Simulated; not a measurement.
# C6H7F at 4 levels of theory: results, times and hardware

C6H7F (SMILES CC1=CCC=C1F) has 14 atoms, and is taken here as neutral and with spin multiplicity 1. A run at the CCSD(T)/def2-SVP level (133 basis functions) needed 23 s, on 4 threads of an Arm Neoverse V1. Every run below took under a minute.

Neighbour distances: C–F 1.34 Å, C–C 1.35 to 1.51 Å, C–H 1.09 to 1.11 Å. Single points, computed with an electronic-structure code. Hardware for each run: 4 threads of an Arm Neoverse V1.

| Method | Basis | Energy (hartree) | Correlation energy (hartree) | HOMO–LUMO gap (eV) | Dipole (D) | Wall time | Notes |
| --- | --- | --- | --- | --- | --- | --- | --- |
| PBE0 | def2-SVPD (199 functions) | −332.06044 | – | 5.85 | 1.67 | 4.8 s | also forces |
| MP2 | def2-TZVPP (315 functions) | −332.02828 | −1.21693 | – | – | 8.1 s | 7 frozen orbitals |
| CCSD(T) | def2-SVP (133 functions) | −331.50680 | −1.07257 | – | – | 23 s | 7 frozen orbitals |

No ratio to PBE0/def2-SVPD is drawn for MP2/def2-TZVPP or CCSD(T)/def2-SVP, since the runs differ in settings.

Another geometry was used too. Neighbour distances: C–F 1.34 Å, C–C 1.34 to 1.49 Å, C–H 1.07 to 1.09 Å. Single point, run with an electronic-structure code. Settings: def2-SVP (133 functions); no search from other starts. r²SCAN-D4 took 1.8 s on 4 threads of an Arm Neoverse V1. Result: energy −332.22848 hartree.

The CCSD(T)/def2-SVP run was launched with `dft run input.yaml --threads 4 --pin off --max-ram 7830MiB --events-out events.jsonl --progress --plain --runs-dir runs`.

Times are wall-clock times, each measured once on a host shared with other jobs, which makes it rough. The program was a development build of December 2026, and later builds may differ in speed. Unless noted, its times include a search for a lower state from other starts. The results hold for the settings shown, and need not be converged.
